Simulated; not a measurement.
# C3H3NSZn at 11 levels of theory: results, times and hardware

C3H3NSZn (SMILES S=CN1C=[C]1[ZnH]) has 9 atoms, and is taken here as neutral and with spin multiplicity 1. A run at the CCSD(T)/def2-TZVPP level (272 basis functions) needed 5.2 min, on 4 threads of an Arm Neoverse V1. Every run below took under ten minutes.

Neighbour distances include: Zn–C 1.91 Å, C–S 1.63 Å, C–N 1.36 to 1.54 Å, C–C 1.29 Å. Single points, run with an electronic-structure code. Each run used 4 threads of an Arm Neoverse V1.

| Method | Basis | Energy (hartree) | Correlation energy (hartree) | HOMO–LUMO gap (eV) | Dipole (D) | Wall time | Notes |
| --- | --- | --- | --- | --- | --- | --- | --- |
| LDA | def2-TZVPP (272 functions) | −2342.63217 | – | 1.98 | – | 1.9 s |  |
| BLYP-D4 | def2-TZVPP (272 functions) | −2348.44220 | – | 2.01 | – | 3.3 s |  |
| B97M-V | def2-TZVPP (272 functions) | −2347.92800 | – | 2.44 | – | 13 s |  |
| r²SCAN-D4 | def2-TZVPP (272 functions) | −2348.25105 | – | 2.40 | 4.52 | 7.0 s | also forces |
| CAM-B3LYP-D4 | def2-TZVPP (272 functions) | −2348.42253 | – | 6.26 | – | 6.0 s |  |
| HSE06-D4 | def2-TZVPP (272 functions) | −2347.78353 | – | 3.26 | – | 5.5 s |  |
| PBE0-D4 | def2-TZVPP (272 functions) | −2347.80176 | – | 4.03 | – | 5.0 s |  |
| B2PLYP | def2-TZVPP (272 functions) | −2347.83647 | – | – | – | 11 s | 18 frozen orbitals |
| MP2 | def2-QZVPP (488 functions) | −2346.53809 | −1.44088 | – | – | 39 s | 18 frozen orbitals |
| RPA@PBE | def2-TZVPP (272 functions) | −2346.91556 | −1.97529 | – | – | 7.5 s | 18 frozen orbitals |
| CCSD(T) | def2-TZVPP (272 functions) | −2346.42421 | −1.38669 | – | – | 5.2 min | 18 frozen orbitals |

On like hardware and at like settings, B2PLYP/def2-TZVPP took about 5.7 times as long as LDA/def2-TZVPP, RPA@PBE/def2-TZVPP about 4.1 times and CCSD(T)/def2-TZVPP about 170 times. No ratio to LDA/def2-TZVPP is drawn for r²SCAN-D4/def2-TZVPP or MP2/def2-QZVPP, since the runs differ in settings.

The CCSD(T)/def2-TZVPP run was launched with `dft run in.yaml --threads 4 --pin off --events-out ev --progress --plain --max-ram 10444MiB`.

Times are wall-clock times, each measured once on a host shared with other jobs, which makes it rough. The program was a development build of December 2026, and later builds may differ in speed. Unless noted, its times include a search for a lower state from other starts. The results hold for the settings shown, and need not be converged.
